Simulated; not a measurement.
C2H4FNSi at 2 levels of theory: results, times and hardware

C2H4FNSi has 9 atoms, and is taken here as neutral and with spin multiplicity 3, which need not be its ground state. A run at the ωB97X-V/def2-TZVP level (185 basis functions) finished in 84 s, on 2 threads of an AMD EPYC 7B13 (Zen 3). Every run below took under five minutes.

Neighbour distances include: Si–N 1.79 Å, Si–C 1.91 to 2.21 Å, C–F 1.38 Å, C–N 1.28 Å. Single points, run with an electronic-structure code. Settings: unrestricted. Each one ran with 2 threads of an AMD EPYC 7B13 (Zen 3).

Method   Basis                         Energy (hartree)  Dipole (D)  Wall time  Notes
PBE-D4   x2c-TZVPPall (222 functions)  −522.98571        1.32        7.5 s      also forces
ωB97X-V  def2-TZVP (185 functions)     −522.50091        –           84 s

No ratio is drawn from the two times, since the runs differ in settings.

The ωB97X-V/def2-TZVP run was launched with:
    dft run in.yaml --threads 2 --pin off --events-out ev --progress --plain --max-ram 4352MiB

Each time is the wall time of a single run on a host shared with other jobs, which makes it rough. The times of the program are those of a development build of December 2026. Unless noted, its times include a search for a lower state from other starts. The results hold for the settings shown, and need not be converged.
